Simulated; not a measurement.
# Timings for Ga2HO: PBE, CCSDT(Q) and more

Ga2HO has 4 atoms, and is taken here as neutral and with spin multiplicity 4, which need not be its ground state. A run at the CCSDT(Q)/cc-pVDZ level (73 basis functions) finished in 4.7 min, on 1 thread of an Arm Neoverse N1.

Neighbour distances: Ga–Ga 2.47 Å, Ga–O 1.83 Å, Ga–H 1.57 Å. Single points, computed with an electronic-structure code. Settings: unrestricted. Each one ran with 1 thread of an Arm Neoverse N1.

| Method | Basis | Energy (hartree) | Correlation energy (hartree) | Wall time | Notes |
| --- | --- | --- | --- | --- | --- |
| BLYP | cc-pVDZ (73 functions) | −3925.49143 | – | 39 s |  |
| PBE | cc-pVDZ (73 functions) | −3924.69421 | – | 39 s |  |
| r²SCAN | cc-pVDZ (73 functions) | −3925.29701 | – | 81 s |  |
| HF | cc-pVDZ (73 functions) | −3921.81838 | – | 24 s |  |
| B3LYP | cc-pVDZ (73 functions) | −3925.45693 | – | 28 s |  |
| PBE0 | cc-pVDZ (73 functions) | −3924.77157 | – | 18 s |  |
| ωB97M-V | cc-pVDZ (73 functions) | −3925.12369 | – | 82 s |  |
| B2PLYP | cc-pVDZ (73 functions) | −3924.45792 | – | 60 s | 29 frozen orbitals |
| MP2 | STO-3G (42 functions) | −3876.45155 | −0.06177 | 2.1 min | no frozen orbitals; also forces |
| RPA@PBE | cc-pVDZ (73 functions) | −3922.19649 | −0.44506 | 61 s | 29 frozen orbitals |
| CCSD(T) | cc-pVDZ (73 functions) | −3922.08702 | −0.26864 | 1.9 min | 29 frozen orbitals |
| CCSDT(Q) | cc-pVDZ (73 functions) | −3922.08928 | −0.27088 | 4.7 min | 29 frozen orbitals |

No ratio to PBE/cc-pVDZ is drawn for the higher levels, because of different settings or searches for a lower state. ⟨S²⟩ of the unrestricted determinant reaches 4.59, against 3.75 for a pure spin state. CCSDT(Q)/cc-pVDZ lies 2.26 millihartree below CCSD(T)/cc-pVDZ.

The CCSDT(Q)/cc-pVDZ run was launched with `dft run in.yaml --threads 1 --pin off --events-out ev --progress --plain --max-ram 2393MiB`.

Times are wall-clock times, each measured once on a shared host, where other jobs can slow it. The times of the program are those of a development build of December 2026. Unless noted, its times include a search for a lower state from other starts. The results hold for the settings shown, and need not be converged.
